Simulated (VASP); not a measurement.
How long does r²SCAN take for Pt3Ge2?

The system is a crystal of composition Pt3Ge2. A run at the r²SCAN level (5 atoms, 12×12×6 k mesh) took 14 min in VASP, with 1 MPI rank on an AMD EPYC (Zen 5).

Cell: 5 atoms, space group P-3m1, edges of 4.238, 4.238 and 5.644 Å, angles of 90°, 90° and 120°, 17.55 Å³ per atom. Single points with forces and stress, run with VASP 6.6.1. Settings: a 12×12×6 k mesh; no spin polarisation.

Method  Basis                   Gap (eV)  Pressure (GPa)  Largest force (eV/Å)  Wall time  Hardware
PBE     PAW (Ge_d, Pt), 500 eV  none      −0.1            0.019                 3.3 min    1 MPI rank, Intel Xeon
r²SCAN  PAW (Ge_d, Pt), 550 eV  none      −4.4            0.127                 14 min     1 MPI rank, AMD EPYC (Zen 5)

No ratio is drawn from the two times, since the runs differ in hardware and settings. The time of r²SCAN includes a first step with PBE, which took 3.3 min.

Each step of the r²SCAN run was launched with:
    mpirun -np 1 vasp_std > vasp.out

Each time is the wall time of a single run on a host shared with other jobs, which makes it rough. Results belong to these settings; their convergence is not shown here.
